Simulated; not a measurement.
# How long does CCSD(T) take for Si2NH5O2F2?

Si2NH5O2F2 (SMILES O[SiH2]N[Si](O)(F)F) has 12 atoms, and is taken here as neutral and with spin multiplicity 1. A run at the CCSD(T)/def2-TZVPP level (309 basis functions) finished in 7.0 s, on one NVIDIA H100 GPU and 2 threads of an AMD EPYC 7R13 (Zen 3). Every run below took under ten seconds.

Neighbour distances include: Si–F 1.58 to 1.59 Å, Si–O 1.63 Å, Si–N 1.68 to 1.74 Å, Si–H 1.48 to 1.49 Å. Single points, computed with an electronic-structure code. Hardware for each run: one NVIDIA H100 GPU and 2 threads of an AMD EPYC 7R13 (Zen 3).

| Method | Basis | Energy (hartree) | Correlation energy (hartree) | HOMO–LUMO gap (eV) | Dipole (D) | Wall time | Notes |
| --- | --- | --- | --- | --- | --- | --- | --- |
| PBE-D4 | def2-TZVPP (309 functions) | −986.69113 | – | 6.14 | 1.08 | 3.3 s | also forces |
| r²SCAN-D4 | def2-TZVPP (309 functions) | −987.17706 | – | 7.10 | 1.10 | 4.4 s | also forces |
| PBE0-D4 | def2-TZVPP (309 functions) | −986.75393 | – | 8.46 | – | 3.8 s |  |
| ωB97M-V | def2-TZVPP (309 functions) | −987.26356 | – | 12.24 | 1.10 | 9.0 s | also forces |
| ωB97X-V | def2-TZVPP (309 functions) | −987.17846 | – | 12.83 | – | 7.5 s |  |
| B2PLYP | def2-TZVPP (309 functions) | −986.93252 | – | – | – | 3.3 s | 15 frozen orbitals |
| MP2 | def2-QZVPP (575 functions) | −985.95759 | −1.54077 | – | – | 4.2 s | 15 frozen orbitals |
| CCSD(T) | def2-TZVPP (309 functions) | −985.86815 | −1.49057 | – | – | 7.0 s | 15 frozen orbitals |

No ratio to PBE-D4/def2-TZVPP is drawn for the higher levels, because of different settings or a GPU on a shared host.

The CCSD(T)/def2-TZVPP run was launched with `dft run in.yaml --threads 2 --pin off --events-out ev --progress --plain --max-ram 22528MiB --backend cuda --devices 0, --max-vram 18GiB`.

Each time is the wall time of a single run on a host shared with other jobs, which makes it rough. Other jobs may have used the GPU too. The times of the program are those of a development build of December 2026. Unless noted, its times include a search for a lower state from other starts. The results hold for the settings shown, and need not be converged.
